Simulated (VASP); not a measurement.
Timings for Lu3Sc: PBEsol and r²SCAN

The system is a crystal of composition Lu3Sc. A run at the r²SCAN level (4 atoms, 8×8×8 k mesh) needed 8.9 min in VASP, with 1 MPI rank on an Intel Xeon.

Cell: 4 atoms, space group Pm-3m, edges of 4.710 Å, angles of 90°, 26.12 Å³ per atom. Single point, run with VASP 6.6.1. Settings: plane waves to 520 eV with PAW (Lu, Sc_sv); a 5×5×5 k mesh; no spin polarisation. PBEsol took 29 s with 1 MPI rank on an Intel Xeon 6975P-C (Granite Rapids). Result: no gap, pressure 0.0 GPa.

Another cell: 4 atoms, space group Pm-3m, edges of 4.482 Å, angles of 90°, 22.51 Å³ per atom. Single point, computed with VASP 6.6.1. Settings: plane waves to 660 eV with PAW (Lu, Sc_sv); an 8×8×8 k mesh; no spin polarisation. r²SCAN took 8.9 min with 1 MPI rank on an Intel Xeon. Result: no gap, pressure 14.0 GPa.

The time of r²SCAN includes a first step with PBE, which took 2.3 min.

Each step of the r²SCAN run was launched with:
    mpirun -np 1 vasp_std > vasp.out

Each time is the wall time of a single run on a host shared with other jobs, which makes it rough. The results hold for the settings shown, and need not be converged.
